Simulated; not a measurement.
# The cost of calculations on C5H3FN2

C5H3FN2 (SMILES C#Cc1cn[nH]c1F) has 11 atoms, and is taken here as neutral and with spin multiplicity 1. A run at the CCSD(T)/def2-SVP level (127 basis functions) finished in 33 s, on 2 threads of an Arm Neoverse V2. Every run below took under a minute.

Neighbour distances include: C–F 1.31 Å, N–N 1.35 Å, C–N 1.33 to 1.35 Å, C–C 1.22 to 1.43 Å. Single points, computed with an electronic-structure code. Hardware for each run: 2 threads of an Arm Neoverse V2.

| Method | Basis | Energy (hartree) | Correlation energy (hartree) | Wall time | Notes |
| --- | --- | --- | --- | --- | --- |
| MP2 | def2-TZVPP (290 functions) | −400.87786 | −1.40924 | 12 s | 8 frozen orbitals |
| CCSD(T) | def2-SVP (127 functions) | −400.21784 | −1.21249 | 33 s | 8 frozen orbitals |

No cost ratio is given, since the runs differ in settings.

Another geometry was used too. Neighbour distances include: C–F 1.33 Å, N–N 1.34 Å, C–N 1.31 to 1.35 Å, C–C 1.20 to 1.42 Å. Single point, run with an electronic-structure code. Settings: def2-SVP (127 functions); no search from other starts. r²SCAN-D4 took 1.7 s on 2 threads of an Intel Xeon at 2.7 GHz. Result: energy −401.06867 hartree.

The CCSD(T)/def2-SVP run was launched with `dft run input.yaml --threads 2 --pin off --max-ram 5220MiB --events-out events.jsonl --progress --plain --runs-dir runs`.

Each time is the wall time of a single run on a host shared with other jobs, which makes it rough. The program was a development build of December 2026, and later builds may differ in speed. Unless noted, its times include a search for a lower state from other starts. Results belong to these settings; their convergence is not shown here.
